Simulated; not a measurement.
The cost of calculations on AlN2H5

AlN2H5 (SMILES N[NH][AlH2]) has 8 atoms, and is taken here as neutral and with spin multiplicity 1. A run at the CCSD(T)/def2-TZVP level (129 basis functions) finished in 4.5 s, on 2 threads of an Intel Xeon 6975P-C (Granite Rapids). Every run below took under ten seconds.

Neighbour distances: Al–N 1.79 Å, N–N 1.46 Å, Al–H 1.54 Å, N–H 1.02 Å. Single points, computed with an electronic-structure code. Each one ran with 2 threads of an Intel Xeon 6975P-C (Granite Rapids).

Method     Basis                    Energy (hartree)  HOMO–LUMO gap (eV)  Wall time  Notes
r²SCAN-D4  def2-SVP (71 functions)  −354.63321        3.36                0.54 s     no search from other starts
HF         STO-3G (24 functions)    −349.36131        –                   0.10 s

No ratio is drawn from the two times, since the runs differ in settings.

Another geometry was used too. Neighbour distances: Al–N 1.78 Å, N–N 1.41 Å, Al–H 1.59 Å, N–H 1.02 Å. Single point, run with an electronic-structure code. Settings: def2-TZVP (129 functions). CCSD(T) (7 frozen orbitals) took 4.5 s on 2 threads of an Intel Xeon 6975P-C (Granite Rapids). Result: energy −354.30085 hartree, correlation energy −0.54807 hartree.

The CCSD(T)/def2-TZVP run was launched with:
    dft run input.yaml --threads 2 --pin off --max-ram 5220MiB --events-out events.jsonl --progress --plain --runs-dir runs

Each time is the wall time of a single run on a shared host, where other jobs can slow it. The times of the program are those of a development build of December 2026. Unless noted, its times include a search for a lower state from other starts. The results hold for the settings shown, and need not be converged.
